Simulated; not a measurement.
# C4H6Si: results and run times by method

C4H6Si has 11 atoms, and is taken here as neutral and with spin multiplicity 1. A run at the CCSD(T)/def2-TZVPP level (250 basis functions) needed 1.7 min, on 4 threads of an Arm Neoverse V1.

Neighbour distances: Si–C 1.85 to 1.92 Å, C–C 1.32 Å, Si–H 1.48 Å, C–H 1.08 to 1.09 Å. Single points, run with an electronic-structure code. Each one ran with 4 threads of an Arm Neoverse V1.

| Method | Basis | Energy (hartree) | Correlation energy (hartree) | HOMO–LUMO gap (eV) | Dipole (D) | Wall time | Notes |
| --- | --- | --- | --- | --- | --- | --- | --- |
| PBE-D4 | def2-TZVPP (250 functions) | −445.12293 | – | 2.80 | 1.74 | 2.4 s | also forces |
| r²SCAN-D4 | def2-TZVPP (250 functions) | −445.35626 | – | 3.17 | 1.74 | 4.3 s | also forces |
| B3LYP-D4 | def2-TZVPP (250 functions) | −445.50963 | – | 4.37 | 1.70 | 4.3 s | also forces |
| PBE0-D4 | def2-TZVPP (250 functions) | −445.16361 | – | 4.79 | – | 2.7 s |  |
| ωB97X-V | def2-TZVPP (250 functions) | −445.37430 | – | 9.16 | – | 7.0 s |  |
| B2PLYP | def2-TZVPP (250 functions) | −445.20517 | – | – | – | 4.9 s | 9 frozen orbitals |
| MP2 | def2-QZVPP (478 functions) | −444.66389 | −0.82204 | – | – | 20 s | 9 frozen orbitals |
| CCSD(T) | def2-TZVPP (250 functions) | −444.67220 | −0.84649 | – | – | 1.7 min | 9 frozen orbitals |

At the same numerical settings on the same kind of machine, r²SCAN-D4/def2-TZVPP took about 1.8 times as long as PBE-D4/def2-TZVPP, and B3LYP-D4/def2-TZVPP about 1.8 times. No ratio to PBE-D4/def2-TZVPP is drawn for the other higher levels, since the runs differ in settings.

The CCSD(T)/def2-TZVPP run was launched with `dft run in.yaml --threads 4 --pin off --events-out ev --progress --plain --max-ram 10444MiB`.

Times are wall-clock times, each measured once on a shared host, where other jobs can slow it. The times of the program are those of a development build of December 2026. Unless noted, its times include a search for a lower state from other starts. The results hold for the settings shown, and need not be converged.
